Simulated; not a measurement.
# Si2NH8S: results and run times by method

Si2NH8S (SMILES [SiH3][NH2+]S[SiH3]) has 12 atoms, and is taken here with a charge of +1 and with spin multiplicity 1. A run at the r²SCAN-D4/def2-SVP level (108 basis functions) took 1.8 s, on 2 threads of an Arm Neoverse V2. Every run below took under ten seconds.

Neighbour distances include: Si–S 2.22 Å, N–S 1.82 Å, Si–N 1.92 Å, Si–H 1.45 to 1.46 Å. Single points, run with an electronic-structure code. Each run used 2 threads of an Arm Neoverse V2.
- r²SCAN-D4 (def2-SVP, 108 functions; no search from other starts): 1.8 s; energy −1036.01538 hartree
- HF (STO-3G, 40 functions): 0.14 s; energy −1022.67175 hartree

No cost ratio is given, since the runs differ in settings.

The r²SCAN-D4/def2-SVP run was launched with `dft run input.yaml --threads 2 --pin off --max-ram 4350MiB --events-out events.jsonl --progress --plain --runs-dir runs`.

Times are wall-clock times, each measured once on a shared host, where other jobs can slow it. The program was a development build of December 2026, and later builds may differ in speed. Unless noted, its times include a search for a lower state from other starts. The results hold for the settings shown, and need not be converged.
